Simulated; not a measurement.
# La3Ti2N3O4: results and run times by method

The system is a crystal of composition La3Ti2N3O4. A run at the HSE06 level (12 atoms, 6×6×6 k mesh) finished in 9.2 min, on 8 threads of an Arm Neoverse V2. Every run below took under ten minutes.

Cell: 12 atoms, space group I-4m2, edges of 10.723 Å, angles of 158.9°, 158.9° and 30°, 13.32 Å³ per atom. Single points with forces, stress and bands on a path, computed with an electronic-structure code. Settings: no spin polarisation. Hardware for each run: 8 threads of an Arm Neoverse V2.
- PBE (plane waves to 420 eV with PAW; 10×10×10 mesh): 22 s; gap 1.05 eV, pressure 2.2 GPa, largest force 0.122 eV/Å
- r²SCAN (plane waves to 500 eV with PAW; 10×10×10 mesh): 29 s; gap 1.39 eV, pressure 0.0 GPa, largest force 0.005 eV/Å
- HSE06 (plane waves to 420 eV with PAW; 6×6×6 mesh): 9.2 min; gap 2.25 eV, pressure −2.3 GPa, largest force 0.098 eV/Å

No ratio to PBE is drawn for r²SCAN or HSE06, since the runs differ in settings.

Starting cell: 12 atoms, space group I-4m2, edges of 10.764 Å, angles of 158.9°, 158.9° and 30.1°, 13.49 Å³ per atom. Relaxation of cell and atoms, computed with an electronic-structure code. Further output: fields on a grid. Settings: plane waves to 500 eV with PAW; an 8×8×8 k mesh; no spin polarisation. r²SCAN took 2.0 min on 8 threads of an Arm Neoverse V2. Result: relaxed volume 13.32 Å³/atom, gap 1.39 eV.

The HSE06 run was launched with `dft run input.yaml --threads 8 --pin off --max-ram 11059MiB --backend cpu --events-out ev --progress --plain --runs-dir out`.

Each time is the wall time of a single run on a shared host, where other jobs can slow it. The program was a development build of December 2026, and later builds may differ in speed. Gaps are read on the k mesh, which can miss the band edges. Results belong to these settings; their convergence is not shown here.
